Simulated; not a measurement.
# ReO4: results and run times by method

ReO4 has 5 atoms, and is taken here as neutral and with spin multiplicity 2. A run at the RPA@PBE/def2-TZVP level (164 basis functions) needed 4.7 s, on 4 threads of an Arm Neoverse V2, building on an earlier run. Every run below took under a minute.

Neighbour distances: Re–O 1.91 Å, O–O 1.42 to 1.43 Å. Single points, computed with an electronic-structure code. Settings: def2-TZVP (164 functions); unrestricted; no search from other starts; core potential; started from an earlier run. Hardware for each run: 4 threads of an Arm Neoverse V2.

| Method | Energy (hartree) | Correlation energy (hartree) | Dipole (D) | Wall time | Notes |
| --- | --- | --- | --- | --- | --- |
| BLYP-D4 | −379.16472 | – | – | 6.0 s |  |
| PBE-D4 | −378.94269 | – | 0.01 | 7.0 s | also forces |
| B97M-V | −379.05767 | – | – | 21 s |  |
| r²SCAN-D4 | −379.07046 | – | – | 12 s |  |
| PBE0-D4 | −378.82177 | – | – | 7.5 s |  |
| r²SCANh-D4 | −379.00792 | – | – | 15 s |  |
| RPA@PBE | −378.75930 | −2.04765 | – | 4.7 s | 4 frozen orbitals |

No ratio to PBE-D4 is drawn for the higher levels, since the runs differ in settings. ⟨S²⟩ of the unrestricted determinant reaches 1.49, against 0.75 for a pure spin state.

The RPA@PBE run was launched with `dft run in.yaml --threads 4 --pin off --events-out ev --progress --plain --max-ram 4787MiB`.

Each time is the wall time of a single run on a host shared with other jobs, which makes it rough. The times of the program are those of a development build of December 2026. Results belong to these settings; their convergence is not shown here.
